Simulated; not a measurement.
Timings for C2H6BNSe: SVWN5 and ωB97M-V

C2H6BNSe has 11 atoms, and is taken here with a charge of +1 and with spin multiplicity 2. A run at the ωB97M-V/def2-TZVPP level (256 basis functions) needed 17 s, on 4 threads of an Arm Neoverse V2.

Neighbour distances include: C–Se 1.81 Å, B–Se 2.36 Å, C–N 1.31 Å, B–C 1.53 to 1.58 Å. Single point, run with an electronic-structure code. Settings: def2-TZVPP (256 functions); unrestricted; no search from other starts; scalar-relativistic. ωB97M-V took 17 s on 4 threads of an Arm Neoverse V2. Result: energy −2582.56162 hartree.

Another geometry was used too. Neighbour distances include: C–Se 1.83 Å, B–Se 2.32 Å, C–N 1.34 Å, B–C 1.52 to 1.53 Å. The geometry need not be a minimum. Single point with forces, computed with an electronic-structure code. Settings: def2-TZVPP (256 functions); unrestricted. SVWN5 took 7.0 s on 4 threads of an Arm Neoverse V2. Result: energy −2555.83988 hartree.

The ωB97M-V run was launched with:
    dft run in.yaml --threads 4 --pin off --events-out ev --progress --plain --max-ram 10444MiB

Times are wall-clock times, each measured once on a shared host, where other jobs can slow it. The program was a development build of December 2026, and later builds may differ in speed. Unless noted, its times include a search for a lower state from other starts. Results belong to these settings; their convergence is not shown here.
